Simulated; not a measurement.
# Timings for SiH2ClF3: PBE, CCSD(T) and more

SiH2ClF3 has 7 atoms, and is taken here as neutral and with spin multiplicity 1. A run at the CCSD(T)/def2-TZVPP level (205 basis functions) needed 82 s, on 4 threads of an Arm Neoverse V1.

Neighbour distances: Si–Cl 2.04 Å, Si–F 1.57 to 1.58 Å, Si–H 1.46 Å, F–H 0.92 Å. No bond of normal length joins SiHClF2 and HF, which come within 2.47 Å. The geometry need not be a minimum. Single points, computed with an electronic-structure code. Each run used 4 threads of an Arm Neoverse V1.

| Method | Basis | Energy (hartree) | Correlation energy (hartree) | HOMO–LUMO gap (eV) | Wall time | Notes |
| --- | --- | --- | --- | --- | --- | --- |
| BLYP-D4 | def2-TZVPP (205 functions) | −1050.75947 | – | – | 1.3 s |  |
| PBE-D4 | def2-TZVPP (205 functions) | −1050.15687 | – | – | 1.2 s |  |
| B97M-V | def2-TZVPP (205 functions) | −1050.47535 | – | – | 6.0 s |  |
| r²SCAN-D4 | def2-TZVPP (205 functions) | −1050.60275 | – | – | 3.0 s |  |
| HF | STO-3G (35 functions) | −1035.50984 | – | – | 0.10 s |  |
| B3LYP-D4 | def2-TZVPP (205 functions) | −1050.82350 | – | – | 1.7 s |  |
| PBE0-D4 | def2-TZVPP (205 functions) | −1050.22207 | – | 10.87 | 1.9 s |  |
| ωB97M-V | def2-TZVPP (205 functions) | −1050.66539 | – | – | 5.5 s |  |
| B2PLYP | def2-TZVPP (205 functions) | −1050.37763 | – | – | 3.3 s | 13 frozen orbitals |
| MP2 | def2-QZVPP (371 functions) | −1049.49080 | −1.18055 | – | 10 s | 13 frozen orbitals |
| RPA@PBE | def2-TZVPP (205 functions) | −1049.86006 | −1.65115 | – | 3.2 s | 13 frozen orbitals |
| CCSD(T) | def2-TZVPP (205 functions) | −1049.40679 | −1.13343 | – | 82 s | 13 frozen orbitals |

On like hardware and at like settings, B2PLYP/def2-TZVPP took about 2.8 times as long as PBE-D4/def2-TZVPP, RPA@PBE/def2-TZVPP about 2.7 times and CCSD(T)/def2-TZVPP about 68 times. No ratio to PBE-D4/def2-TZVPP is drawn for MP2/def2-QZVPP, since the runs differ in settings.

The CCSD(T)/def2-TZVPP run was launched with `dft run in.yaml --threads 4 --pin off --events-out ev --progress --plain --max-ram 9574MiB`.

Times are wall-clock times, each measured once on a shared host, where other jobs can slow it. The times of the program are those of a development build of December 2026. Unless noted, its times include a search for a lower state from other starts. The results hold for the settings shown, and need not be converged.
